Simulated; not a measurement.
# LiSiNH2O: results and run times by method

LiSiNH2O (SMILES O=[Si]1[Li-][NH2+]1) has 6 atoms, and is taken here as neutral and with spin multiplicity 1. A run at the r²SCAN-D4/def2-SVP level (65 basis functions) needed 1.6 s, on 1 thread of an Arm Neoverse V2. Every run below took under ten seconds.

Neighbour distances include: Si–O 1.52 Å, Si–N 1.85 Å, Li–Si 2.42 Å, Li–N 2.16 Å. Single points, run with an electronic-structure code. Hardware for each run: 1 thread of an Arm Neoverse V2.

| Method | Basis | Energy (hartree) | Wall time | Notes |
| --- | --- | --- | --- | --- |
| r²SCAN-D4 | def2-SVP (65 functions) | −427.92945 | 1.6 s | no search from other starts |
| HF | STO-3G (26 functions) | −421.65360 | 0.10 s |  |

No ratio is drawn from the two times, since the runs differ in settings.

The r²SCAN-D4/def2-SVP run was launched with `dft run input.yaml --threads 1 --pin off --max-ram 2610MiB --events-out events.jsonl --progress --plain --runs-dir runs`.

Times are wall-clock times, each measured once on a host shared with other jobs, which makes it rough. The times of the program are those of a development build of December 2026. Unless noted, its times include a search for a lower state from other starts. The results hold for the settings shown, and need not be converged.
